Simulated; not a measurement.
# How long does r²SCAN take for SrIn2Te2S2?

The system is a crystal of composition SrIn2Te2S2. A run at the r²SCAN level (7 atoms, 8×8×8 k mesh) took 56 s, on 1 thread of an Arm Neoverse V2.

Cell: 7 atoms, space group I4/mmm, edges of 6.889 Å, angles of 127.9°, 127.9° and 76.7°, 28.21 Å³ per atom. Single points with forces and stress, run with an electronic-structure code. Settings: an 8×8×8 k mesh; no spin polarisation. Hardware for each run: 1 thread of an Arm Neoverse V2.
- PBE (plane waves to 420 eV with PAW; also bands on a path, DOS, Bader charges, populations and fields on a grid): 2.6 min; no gap, pressure 0.0 GPa, largest force 0.009 eV/Å
- r²SCAN (plane waves to 500 eV with PAW): 56 s; no gap, pressure −1.1 GPa, largest force 0.168 eV/Å

No cost ratio is given, since the runs differ in settings.

The r²SCAN run was launched with `dft run input.yaml --threads 1 --pin off --max-ram 2560MiB --backend cpu --events-out ev --progress --plain --runs-dir out`.

Times are wall-clock times, each measured once on a host shared with other jobs, which makes it rough. The times of the program are those of a development build of December 2026. The results hold for the settings shown, and need not be converged.
